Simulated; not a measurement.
# What r²SCAN and CCSD(T) cost for CH10N2O2Si2

CH10N2O2Si2 (SMILES CO[Si](N)(N)O[SiH3]) has 17 atoms, and is taken here as neutral and with spin multiplicity 1. A run at the CCSD(T)/def2-SVP level (156 basis functions) needed 50 s, on 4 threads of an Arm Neoverse V1. Every run below took under a minute.

Neighbour distances include: Si–O 1.66 to 1.67 Å, Si–N 1.70 to 1.71 Å, C–O 1.41 Å, Si–H 1.49 to 1.50 Å. Single points, computed with an electronic-structure code. Each run used 4 threads of an Arm Neoverse V1.

| Method | Basis | Energy (hartree) | Correlation energy (hartree) | Wall time | Notes |
| --- | --- | --- | --- | --- | --- |
| MP2 | def2-TZVPP (379 functions) | −881.87731 | −1.31623 | 13 s | 15 frozen orbitals |
| CCSD(T) | def2-SVP (156 functions) | −881.10146 | −1.13391 | 50 s | 15 frozen orbitals |

No cost ratio is given, since the runs differ in settings.

Another geometry was used too. Neighbour distances include: Si–O 1.61 to 1.63 Å, Si–N 1.72 to 1.73 Å, C–O 1.40 Å, Si–H 1.46 to 1.47 Å. Single point, run with an electronic-structure code. Settings: def2-SVP (156 functions); no search from other starts. r²SCAN-D4 took 2.6 s on 4 threads of an Arm Neoverse V1. Result: energy −882.61071 hartree.

The CCSD(T)/def2-SVP run was launched with `dft run input.yaml --threads 4 --pin off --max-ram 7830MiB --events-out events.jsonl --progress --plain --runs-dir runs`.

Each time is the wall time of a single run on a host shared with other jobs, which makes it rough. The program was a development build of December 2026, and later builds may differ in speed. Unless noted, its times include a search for a lower state from other starts. Results belong to these settings; their convergence is not shown here.
